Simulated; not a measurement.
The cost of calculations on SiNH3S

SiNH3S has 6 atoms, and is taken here as neutral and with spin multiplicity 1. A run at the CCSD(T)/def2-TZVPP level (157 basis functions) needed 18 s, on 2 threads of an Arm Neoverse V2. Every run below took under a minute.

Neighbour distances: Si–S 2.61 Å, Si–N 1.56 Å, S–H 1.34 to 1.35 Å, Si–H 1.49 Å. Single points, run with an electronic-structure code. Settings: def2-TZVPP (157 functions). Hardware for each run: 2 threads of an Arm Neoverse V2.

Method     Energy (hartree)  Correlation energy (hartree)  HOMO–LUMO gap (eV)  Wall time  Notes
PBE-D4     −743.78640        –                             –                   1.3 s
r²SCAN-D4  −744.07460        –                             –                   2.9 s
B3LYP-D4   −744.20524        –                             –                   1.8 s
PBE0-D4    −743.82859        –                             4.78                1.9 s
ωB97M-V    −744.08601        –                             –                   5.5 s
CCSD(T)    −743.13517        −0.59333                      –                   18 s       11 frozen orbitals

On like hardware and at like settings, r²SCAN-D4 took about 2.2 times as long as PBE-D4, ωB97M-V about 4.2 times and CCSD(T) about 14 times.

The CCSD(T) run was launched with:
    dft run in.yaml --threads 2 --pin off --events-out ev --progress --plain --max-ram 4352MiB

Times are wall-clock times, each measured once on a shared host, where other jobs can slow it. The times of the program are those of a development build of December 2026. Unless noted, its times include a search for a lower state from other starts. The results hold for the settings shown, and need not be converged.
